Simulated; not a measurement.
# C3H8N2Si at 3 levels of theory: results, times and hardware

C3H8N2Si (SMILES CN[SiH2]CC#N) has 14 atoms, and is taken here as neutral and with spin multiplicity 1. A run at the CCSD(T)/def2-SVP level (128 basis functions) finished in 22 s, on 2 threads of an Intel Xeon at 2.7 GHz. Every run below took under a minute.

Neighbour distances include: Si–N 1.73 Å, Si–C 1.92 Å, C–N 1.17 to 1.45 Å, C–C 1.45 Å. Single points, computed with an electronic-structure code. Each one ran with 2 threads of an Intel Xeon at 2.7 GHz.

| Method | Basis | Energy (hartree) | Correlation energy (hartree) | Wall time | Notes |
| --- | --- | --- | --- | --- | --- |
| MP2 | def2-TZVPP (309 functions) | −517.23053 | −1.02330 | 11 s | 10 frozen orbitals |
| CCSD(T) | def2-SVP (128 functions) | −516.76284 | −0.92020 | 22 s | 10 frozen orbitals |

No cost ratio is given, since the runs differ in settings.

Another geometry was used too. Neighbour distances include: Si–N 1.71 Å, Si–C 1.92 Å, C–N 1.15 to 1.44 Å, C–C 1.42 Å. Single point, run with an electronic-structure code. Settings: def2-SVP (128 functions); no search from other starts. r²SCAN-D4 took 2.0 s on 2 threads of an Intel Xeon at 2.7 GHz. Result: energy −517.70489 hartree.

The CCSD(T)/def2-SVP run was launched with `dft run input.yaml --threads 2 --pin off --max-ram 4350MiB --events-out events.jsonl --progress --plain --runs-dir runs`.

Times are wall-clock times, each measured once on a shared host, where other jobs can slow it. The times of the program are those of a development build of December 2026. Unless noted, its times include a search for a lower state from other starts. The results hold for the settings shown, and need not be converged.
